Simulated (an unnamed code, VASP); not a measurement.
# What PBE and HSE06 cost for Ga3AlSb4

The system is a crystal of composition Ga3AlSb4. A run at the HSE06 level (8 atoms, 2×2×2 k mesh) took 24 s in the unnamed code, on 4 threads of an Intel Xeon 6975P-C (Granite Rapids).

Cell: 8 atoms, space group P-43m, edges of 6.144 Å, angles of 90°, 28.99 Å³ per atom. Single points with forces, stress and bands on a path, computed with the unnamed code. Settings: no spin polarisation. Each one ran with 4 threads of an Intel Xeon 6975P-C (Granite Rapids).
- PBE (plane waves to 420 eV with PAW; 4×4×4 mesh; also fields on a grid): 6.1 s; gap 0.27 eV, pressure 1.7 GPa, largest force 0.052 eV/Å
- r²SCAN (plane waves to 500 eV with PAW; 4×4×4 mesh): 4.1 s; gap 0.69 eV, pressure 0.0 GPa, largest force 0.000 eV/Å
- HSE06 (plane waves to 420 eV with PAW; 2×2×2 mesh; also fields on a grid): 24 s; gap 1.08 eV, pressure 0.3 GPa, largest force 0.032 eV/Å
- PBE0 (plane waves to 420 eV with PAW; 2×2×2 mesh): 24 s; gap 1.73 eV, pressure 0.1 GPa, largest force 0.023 eV/Å

No ratio to PBE is drawn for r²SCAN, HSE06 or PBE0, since the runs differ in settings.

Starting cell: 8 atoms, space group P-43m, edges of 6.218 Å, angles of 90°, 30.04 Å³ per atom. Relaxation of cell and atoms, run with VASP 6.6.1. Settings: plane waves to 550 eV with PAW (Al, Ga_d, Sb); a 4×4×4 k mesh; no spin polarisation. Result: relaxed volume 29.06 Å³/atom, gap 0.66 eV.

The HSE06 run was launched with `dft run input.yaml --threads 4 --pin off --max-ram 6451MiB --backend cpu --events-out ev --progress --plain --runs-dir out`.

Each time is the wall time of a single run on a host shared with other jobs, which makes it rough. The times of the unnamed code are those of a development build of December 2026. Gaps are read on the k mesh, which can miss the band edges. Results belong to these settings; their convergence is not shown here.
